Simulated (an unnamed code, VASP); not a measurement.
# Cs3SbO4 at 2 levels of theory: results, times and hardware

The system is a crystal of composition Cs3SbO4. A relaxation of cell and atoms at the r²SCAN+rVV10 level (8 atoms, 4×4×4 k mesh) took 17 min in VASP, with 1 MPI rank on an Intel Xeon.

Starting cell: 8 atoms, space group Pm-3m, edges of 5.491 Å, angles of 90°, 20.70 Å³ per atom. Relaxation of cell and atoms, computed with VASP 6.6.1. Settings: plane waves to 660 eV with PAW (Cs_sv, O, Sb); a 4×4×4 k mesh; no spin polarisation. r²SCAN+rVV10 took 17 min with 1 MPI rank on an Intel Xeon. Result: relaxed volume 21.28 Å³/atom, no gap.

The time of r²SCAN+rVV10 includes a first relaxation with PBE, which took 1.9 min.

Starting cell: 8 atoms, space group P1, edges of 5.430, 5.435 and 5.502 Å, angles of 89.3°, 90.3° and 90.3°, 20.29 Å³ per atom. Relaxation of cell and atoms, computed with the unnamed code. Settings: plane waves to 420 eV with PAW; a 4×4×4 k mesh; no spin polarisation. PBEsol result: relaxed volume 25.54 Å³/atom, no gap.

Each step of the r²SCAN+rVV10 run was launched with `mpirun -np 1 vasp_std > vasp.out`.

Each time is the wall time of a single run on a host shared with other jobs, which makes it rough. The unnamed code was a development build of December 2026. The results hold for the settings shown, and need not be converged.
